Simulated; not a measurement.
CHClGaNO at 8 levels of theory: results, times and hardware

CHClGaNO has 6 atoms, and is taken here with a charge of −1 and with spin multiplicity 2. A run at the CCSD(T)/def2-SVP level (97 basis functions) finished in 49 s, on 1 thread of an Arm Neoverse V2. Every run below took under a minute.

Neighbour distances include: Ga–Cl 2.28 Å, Ga–N 1.94 Å, C–O 1.20 Å, C–N 1.20 Å. Single points, run with an electronic-structure code. Settings: def2-SVP (97 functions); unrestricted. Each run used 1 thread of an Arm Neoverse V2.

Method   Energy (hartree)  Correlation energy (hartree)  Wall time  Notes
PBE      −2552.68781       –                             4.2 s
r²SCAN   −2553.23412       –                             11 s
HF       −2550.11683       –                             2.3 s
B3LYP    −2553.41158       –                             6.0 s
PBE0-D4  −2552.76666       –                             6.0 s
ωB97M-V  −2553.17698       –                             26 s
MP2      −2550.91235       −0.79552                      2.8 s      17 frozen orbitals
CCSD(T)  −2550.94762       −0.83079                      49 s       17 frozen orbitals

No ratio to PBE is drawn for the higher levels, because of different settings or searches for a lower state. MP2 gives 96 % of the correlation energy of CCSD(T).

The CCSD(T) run was launched with:
    dft run in.yaml --threads 1 --pin off --max-ram 3480MiB --events-out events.jsonl --progress --plain --runs-dir runs

Times are wall-clock times, each measured once on a shared host, where other jobs can slow it. The times of the program are those of a development build of December 2026. Unless noted, its times include a search for a lower state from other starts. Results belong to these settings; their convergence is not shown here.
